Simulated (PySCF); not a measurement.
C6H8F2O at 2 levels of theory: results, times and hardware

C6H8F2O (SMILES C=CCC=COC(F)F) has 17 atoms, and is taken here as neutral and with spin multiplicity 1. An NMR calculation at the PBE0/pcSseg-1 level (193 basis functions) finished in 32 s in PySCF, on 1 thread of an Arm Neoverse V2. Every run below took under a minute.

Neighbour distances: C–F 1.34 to 1.36 Å, C–O 1.35 to 1.38 Å, C–C 1.32 to 1.50 Å, C–H 1.08 to 1.11 Å. NMR calculations, computed with PySCF 2.14.0 (with in-house routines). Settings: density fitting. Each one ran with 1 thread of an Arm Neoverse V2.

Method  Basis                      Mean C shielding (ppm)  Mean H shielding (ppm)  HOMO–LUMO gap (eV)  Wall time  Notes
BP86    def2-SVPD (253 functions)  83.4                    26.60                   4.90                29 s       continuum solvent, tetrahydrofuran
PBE0    pcSseg-1 (193 functions)   71.1                    26.67                   7.10                32 s       also field gradients and fields on a grid

No ratio is drawn from the two times, since the runs differ in settings.

Times are wall-clock times, each measured once on a host shared with other jobs, which makes it rough. The results hold for the settings shown, and need not be converged.
